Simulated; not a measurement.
# GaBNH7O: results and run times by method

GaBNH7O (SMILES B[OH+][GaH2-][NH2]) has 11 atoms, and is taken here as neutral and with spin multiplicity 1. A run at the r²SCAN-D4/def2-SVP level (109 basis functions) needed 1.6 s, on 2 threads of an Intel Xeon at 2.7 GHz. Every run below took under ten seconds.

Neighbour distances include: Ga–O 2.12 Å, Ga–N 1.85 Å, B–O 1.34 Å, Ga–H 1.55 Å. Single points, computed with an electronic-structure code. Each run used 2 threads of an Intel Xeon at 2.7 GHz.

| Method | Basis | Energy (hartree) | Wall time | Notes |
| --- | --- | --- | --- | --- |
| r²SCAN-D4 | def2-SVP (109 functions) | −2083.45934 | 1.6 s | no search from other starts |
| HF | STO-3G (40 functions) | −2056.96331 | 0.26 s |  |

No cost ratio is given, since the runs differ in settings.

The r²SCAN-D4/def2-SVP run was launched with `dft run input.yaml --threads 2 --pin off --max-ram 4350MiB --events-out events.jsonl --progress --plain --runs-dir runs`.

Each time is the wall time of a single run on a host shared with other jobs, which makes it rough. The times of the program are those of a development build of December 2026. Unless noted, its times include a search for a lower state from other starts. Results belong to these settings; their convergence is not shown here.
